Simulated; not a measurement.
# C2F2O at 2 levels of theory: results, times and hardware

C2F2O has 5 atoms, and is taken here as neutral and with spin multiplicity 1. A run at the r²SCAN-D4/def2-SVP level (70 basis functions) needed 2.1 s, on 1 thread of an Intel Xeon at 2.5 GHz (Skylake/Cascade Lake). Every run below took under ten seconds.

Neighbour distances: C–F 1.28 Å, C–O 1.21 Å, C–C 1.24 Å. No bond of normal length joins C2FO and F, which come within 1.64 Å. Single points, run with an electronic-structure code. Hardware for each run: 1 thread of an Intel Xeon at 2.5 GHz (Skylake/Cascade Lake).

| Method | Basis | Energy (hartree) | Wall time | Notes |
| --- | --- | --- | --- | --- |
| r²SCAN-D4 | def2-SVP (70 functions) | −350.43108 | 2.1 s | no search from other starts |
| HF | STO-3G (25 functions) | −344.43953 | 0.39 s |  |

No ratio is drawn from the two times, since the runs differ in settings.

The r²SCAN-D4/def2-SVP run was launched with `dft run input.yaml --threads 1 --pin off --max-ram 2610MiB --events-out events.jsonl --progress --plain --runs-dir runs`.

Each time is the wall time of a single run on a shared host, where other jobs can slow it. The program was a development build of December 2026, and later builds may differ in speed. Unless noted, its times include a search for a lower state from other starts. The results hold for the settings shown, and need not be converged.
